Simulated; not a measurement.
# What PBE and CCSD(T) cost for SiH3TeO

SiH3TeO (SMILES [O-][SiH2][TeH]) has 6 atoms, and is taken here with a charge of −1 and with spin multiplicity 1. A run at the CCSD(T)/def2-TZVPPD level (198 basis functions) finished in 2.4 min, on 2 threads of an Arm Neoverse V1. Every run below took under five minutes.

Neighbour distances: Si–Te 2.63 Å, Si–O 1.55 Å, Te–H 1.66 Å, Si–H 1.51 Å. Single points, run with an electronic-structure code. Settings: def2-TZVPPD (198 functions); core potential. Each run used 2 threads of an Arm Neoverse V1.

| Method | Energy (hartree) | Correlation energy (hartree) | HOMO–LUMO gap (eV) | Wall time | Notes |
| --- | --- | --- | --- | --- | --- |
| PBE-D4 | −634.46283 | – | – | 2.8 s |  |
| r²SCAN-D4 | −634.73792 | – | – | 6.5 s |  |
| B3LYP-D4 | −634.81972 | – | – | 4.4 s |  |
| PBE0-D4 | −634.50352 | – | 4.84 | 4.4 s |  |
| ωB97M-V | −634.61662 | – | – | 14 s |  |
| CCSD(T) | −633.54191 | −0.87426 | – | 2.4 min | 10 frozen orbitals |

With matching settings and hardware, r²SCAN-D4 took about 2.4 times as long as PBE-D4, ωB97M-V about 5.1 times and CCSD(T) about 52 times.

The CCSD(T) run was launched with `dft run in.yaml --threads 2 --pin off --events-out ev --progress --plain --max-ram 4352MiB`.

Times are wall-clock times, each measured once on a host shared with other jobs, which makes it rough. The times of the program are those of a development build of December 2026. Unless noted, its times include a search for a lower state from other starts. Results belong to these settings; their convergence is not shown here.
